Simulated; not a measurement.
# Ag5H6: results and run times by method

Ag5H6 has 11 atoms, and is taken here with a charge of −1 and with spin multiplicity 1. A run at the RPA@PBE/def2-TZVPD level (254 basis functions) took 16 s, on 4 threads of an Arm Neoverse V2, building on an earlier run. Every run below took under a minute.

Neighbour distances: Ag–Ag 2.62 to 2.86 Å, Ag–H 1.61 to 1.98 Å. Single points, run with an electronic-structure code. Settings: no search from other starts. Each run used 4 threads of an Arm Neoverse V2.

| Method | Basis | Energy (hartree) | Correlation energy (hartree) | HOMO–LUMO gap (eV) | Wall time | Notes |
| --- | --- | --- | --- | --- | --- | --- |
| BLYP-D4 | def2-TZVPD (254 functions) | −738.51901 | – | 2.25 | 3.8 s | core potential; started from an earlier run |
| PBE-D4 | def2-TZVPD (254 functions) | −738.73900 | – | 2.28 | 4.5 s | core potential; started from an earlier run; also forces |
| B97M-V | def2-TZVPD (254 functions) | −738.62446 | – | 2.20 | 19 s | core potential; started from an earlier run |
| r²SCAN-D4 | def2-TZVPD (254 functions) | −738.92268 | – | 2.49 | 8.5 s | core potential; started from an earlier run |
| HF | STO-3G (141 functions) | −25736.20541 | – | 8.22 | 8.0 s |  |
| PBE0-D4 | def2-TZVPD (254 functions) | −738.62045 | – | 3.48 | 8.0 s | core potential; started from an earlier run |
| r²SCAN0-D4 | def2-TZVPD (254 functions) | −738.69450 | – | 3.65 | 12 s | core potential; started from an earlier run |
| MP2 | def2-TZVPD (254 functions) | −736.64091 | −2.64098 | – | 8.0 s | no frozen orbitals; core potential; started from an earlier run |
| RPA@PBE | def2-TZVPD (254 functions) | −737.35383 | −3.47362 | – | 16 s | no frozen orbitals; core potential; started from an earlier run |

No ratio to PBE-D4/def2-TZVPD is drawn for the higher levels, since the runs differ in settings.

The RPA@PBE/def2-TZVPD run was launched with `dft run in.yaml --threads 4 --pin off --events-out ev --progress --plain --max-ram 4787MiB`.

Each time is the wall time of a single run on a host shared with other jobs, which makes it rough. The program was a development build of December 2026, and later builds may differ in speed. The results hold for the settings shown, and need not be converged.
